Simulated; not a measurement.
# The cost of calculations on C13H11Fe

C13H11Fe has 25 atoms, and is taken here with a charge of +2 and with spin multiplicity 2. A run at the B2PLYP/def2-TZVP level (514 basis functions) finished in 20 s, on one NVIDIA H100 GPU and 2 threads of an AMD EPYC 7R13 (Zen 3), building on an earlier run. Every run below took under a minute.

Neighbour distances: Fe–C 2.05 to 2.09 Å, C–C 1.22 to 1.43 Å, C–H 1.08 to 1.09 Å. Single points, computed with an electronic-structure code. Settings: def2-TZVP (514 functions); unrestricted; no search from other starts; density fitting. Each one ran with one NVIDIA H100 GPU and 2 threads of an AMD EPYC 7R13 (Zen 3).
- PBE-D4 (started from an earlier run): 20 s; energy −1764.39705 hartree
- B97M-V (started from an earlier run): 25 s; energy −1764.99059 hartree
- r²SCAN-D4 (started from an earlier run): 24 s; energy −1764.94132 hartree
- PBE0-D4: 15 s; energy −1764.40414 hartree
- B2PLYP (18 frozen orbitals; started from an earlier run): 20 s; energy −1764.57967 hartree

No ratio to PBE-D4 is drawn for the higher levels, because of different settings or a start from an earlier run. ⟨S²⟩ of the unrestricted determinant reaches 0.93, against 0.75 for a pure spin state.

The B2PLYP run was launched with `dft run in.yaml --threads 2 --pin off --events-out ev --progress --plain --max-ram 32768MiB --backend cuda --devices 0, --max-vram 18GiB`.

Each time is the wall time of a single run on a shared host, where other jobs can slow it. Other jobs may have used the GPU too. The program was a development build of December 2026, and later builds may differ in speed. The results hold for the settings shown, and need not be converged.
